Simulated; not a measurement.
# The cost of calculations on C3H6BrGeN

C3H6BrGeN (SMILES C#[C][Ge]([CH3])([NH2])[Br]) has 12 atoms, and is taken here as neutral and with spin multiplicity 1. A run at the CCSD(T)/def2-SVP level (150 basis functions) took 36 s, on 4 threads of an Arm Neoverse V2. Every run below took under a minute.

Neighbour distances include: Ge–Br 2.36 Å, Ge–N 1.84 Å, Ge–C 1.91 to 1.95 Å, C–C 1.23 Å. Single points, run with an electronic-structure code. Each run used 4 threads of an Arm Neoverse V2.
- MP2 (def2-TZVPP, 304 functions; 22 frozen orbitals): 7.8 s; energy −4820.64068 hartree, correlation energy −1.22104 hartree
- CCSD(T) (def2-SVP, 150 functions; 22 frozen orbitals): 36 s; energy −4819.72523 hartree, correlation energy −1.08809 hartree

No ratio is drawn from the two times, since the runs differ in settings.

Another geometry was used too. Neighbour distances include: Ge–Br 2.33 Å, Ge–N 1.81 Å, Ge–C 1.91 to 1.97 Å, C–C 1.20 Å. Single point, run with an electronic-structure code. Settings: def2-SVP (150 functions); no search from other starts. r²SCAN-D4 took 1.6 s on 4 threads of an Arm Neoverse V2. Result: energy −4823.02929 hartree.

The CCSD(T)/def2-SVP run was launched with `dft run input.yaml --threads 4 --pin off --max-ram 7830MiB --events-out events.jsonl --progress --plain --runs-dir runs`.

Times are wall-clock times, each measured once on a host shared with other jobs, which makes it rough. The times of the program are those of a development build of December 2026. Unless noted, its times include a search for a lower state from other starts. Results belong to these settings; their convergence is not shown here.
